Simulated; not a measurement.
# How long does CCSD(T) take for CH4AlClF2?

CH4AlClF2 has 9 atoms, and is taken here as neutral and with spin multiplicity 1. A run at the CCSD(T)/def2-TZVPP level (233 basis functions) took 2.4 min, on 4 threads of an Intel Xeon at 2.5 GHz. Every run below took under five minutes.

Neighbour distances include: Al–Cl 2.37 Å, Al–F 1.64 Å, Al–C 2.01 Å, Cl–H 1.43 Å. The geometry comes from a search for a transition state. Single points, computed with an electronic-structure code. Hardware for each run: 4 threads of an Intel Xeon at 2.5 GHz.

| Method | Basis | Energy (hartree) | Correlation energy (hartree) | HOMO–LUMO gap (eV) | Wall time | Notes |
| --- | --- | --- | --- | --- | --- | --- |
| LDA | def2-TZVPP (233 functions) | −938.93313 | – | – | 2.4 s |  |
| PBE-D4 | def2-TZVPP (233 functions) | −942.55725 | – | – | 3.4 s |  |
| B97M-V | def2-TZVPP (233 functions) | −942.87318 | – | – | 10 s |  |
| r²SCAN-D4 | def2-TZVPP (233 functions) | −942.96762 | – | – | 6.0 s |  |
| HF | STO-3G (37 functions) | −929.45150 | – | – | 0.35 s |  |
| B3LYP-D4 | def2-TZVPP (233 functions) | −943.17540 | – | – | 4.6 s |  |
| PBE0-D4 | def2-TZVPP (233 functions) | −942.62107 | – | 9.00 | 5.5 s |  |
| ωB97M-V | def2-TZVPP (233 functions) | −943.00902 | – | – | 12 s |  |
| B2PLYP | def2-TZVPP (233 functions) | −942.73535 | – | – | 9.5 s | 13 frozen orbitals |
| MP2 | def2-QZVPP (431 functions) | −941.87062 | −1.07041 | – | 36 s | 13 frozen orbitals |
| RPA@PBE | def2-TZVPP (233 functions) | −942.24714 | −1.54117 | – | 7.5 s | 13 frozen orbitals |
| CCSD(T) | def2-TZVPP (233 functions) | −941.81539 | −1.04781 | – | 2.4 min | 13 frozen orbitals |

On like hardware and at like settings, B2PLYP/def2-TZVPP took about 2.8 times as long as PBE-D4/def2-TZVPP, RPA@PBE/def2-TZVPP about 2.2 times and CCSD(T)/def2-TZVPP about 41 times. No ratio to PBE-D4/def2-TZVPP is drawn for MP2/def2-QZVPP, since the runs differ in settings.

The CCSD(T)/def2-TZVPP run was launched with `dft run in.yaml --threads 4 --pin off --events-out ev --progress --plain --max-ram 9574MiB`.

Each time is the wall time of a single run on a shared host, where other jobs can slow it. The program was a development build of December 2026, and later builds may differ in speed. Unless noted, its times include a search for a lower state from other starts. Results belong to these settings; their convergence is not shown here.
